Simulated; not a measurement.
C4H6FN: results and run times by method

C4H6FN (SMILES CC(C#N)CF) has 12 atoms, and is taken here as neutral and with spin multiplicity 1. A run at the CCSD(T)/def2-SVP level (114 basis functions) needed 18 s, on 2 threads of an Arm Neoverse V2.

Neighbour distances: C–F 1.38 Å, C–N 1.16 Å, C–C 1.46 to 1.53 Å, C–H 1.10 to 1.11 Å. Single points, run with an electronic-structure code. Hardware for each run: 2 threads of an Arm Neoverse V2.

Method   Basis                       Energy (hartree)  Correlation energy (hartree)  Wall time  Notes
MP2      def2-TZVPP (270 functions)  −310.06652        −1.10054                      7.8 s      6 frozen orbitals
CCSD(T)  def2-SVP (114 functions)    −309.56284        −0.95861                      18 s       6 frozen orbitals

No cost ratio is given, since the runs differ in settings.

Another geometry was used too. Neighbour distances: C–F 1.37 Å, C–N 1.14 Å, C–C 1.45 to 1.53 Å, C–H 1.09 to 1.10 Å. Single point, computed with an electronic-structure code. Settings: def2-SVP (114 functions); no search from other starts. r²SCAN-D4 took 2.2 s on 2 threads of an Arm Neoverse V2. Result: energy −310.20008 hartree, HOMO–LUMO gap 8.24 eV.

The CCSD(T)/def2-SVP run was launched with:
    dft run input.yaml --threads 2 --pin off --max-ram 5220MiB --events-out events.jsonl --progress --plain --runs-dir runs

Each time is the wall time of a single run on a shared host, where other jobs can slow it. The times of the program are those of a development build of December 2026. Unless noted, its times include a search for a lower state from other starts. Results belong to these settings; their convergence is not shown here.
